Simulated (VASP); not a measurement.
# Ni2TeO2: results and run times by method

The system is a crystal of composition Ni2TeO2. A run at the r²SCAN level (5 atoms, 12×12×12 k mesh) needed 2.7 h in VASP, with 1 MPI rank on an AMD EPYC (Zen 5).

Cell: 5 atoms, space group I4/mmm, edges of 6.670 Å, angles of 147.8°, 147.8° and 46.1°, 16.76 Å³ per atom. Single points with forces, stress and populations, computed with VASP 6.6.1. Settings: a 12×12×12 k mesh; spin-polarised.
- PBE (plane waves to 600 eV with PAW (Ni, O, Te); also fields on a grid): 48 min with 1 MPI rank on an Intel Xeon (Emerald Rapids); no gap, pressure 0.0 GPa, largest force 0.017 eV/Å, net moment 1.16 μB
- r²SCAN (plane waves to 660 eV with PAW (Ni, O, Te)): 2.7 h with 1 MPI rank on an AMD EPYC (Zen 5); no gap, pressure −3.0 GPa, largest force 0.277 eV/Å, net moment 1.60 μB

No ratio is drawn from the two times, since the runs differ in hardware and settings. The time of r²SCAN includes a first step with PBE, which took 46 min.

Each step of the r²SCAN run was launched with `mpirun -np 1 vasp_std > vasp.out`.

Times are wall-clock times, each measured once on a host shared with other jobs, which makes it rough. The results hold for the settings shown, and need not be converged.
